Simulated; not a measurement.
# C7H10: results and run times by method

C7H10 (SMILES CC1=C(C)CC=C1) has 17 atoms, and is taken here as neutral and with spin multiplicity 1. A run at the CCSD(T)/def2-SVP level (148 basis functions) needed 67 s, on 2 threads of an Arm Neoverse V2. Every run below took under five minutes.

Neighbour distances: C–C 1.35 to 1.51 Å, C–H 1.09 to 1.11 Å. Single points, run with an electronic-structure code. Each one ran with 2 threads of an Arm Neoverse V2.

| Method | Basis | Energy (hartree) | Correlation energy (hartree) | Wall time | Notes |
| --- | --- | --- | --- | --- | --- |
| MP2 | def2-TZVPP (357 functions) | −272.12208 | −1.15607 | 20 s | 7 frozen orbitals |
| CCSD(T) | def2-SVP (148 functions) | −271.73375 | −1.05933 | 67 s | 7 frozen orbitals |

No cost ratio is given, since the runs differ in settings.

Another geometry was used too. Neighbour distances: C–C 1.34 to 1.50 Å, C–H 1.07 to 1.09 Å. Single point, run with an electronic-structure code. Settings: def2-SVP (148 functions); no search from other starts. r²SCAN-D4 took 3.3 s on 2 threads of an Arm Neoverse V2. Result: energy −272.37044 hartree, HOMO–LUMO gap 4.06 eV.

The CCSD(T)/def2-SVP run was launched with `dft run input.yaml --threads 2 --pin off --max-ram 5220MiB --events-out events.jsonl --progress --plain --runs-dir runs`.

Each time is the wall time of a single run on a host shared with other jobs, which makes it rough. The program was a development build of December 2026, and later builds may differ in speed. Unless noted, its times include a search for a lower state from other starts. Results belong to these settings; their convergence is not shown here.
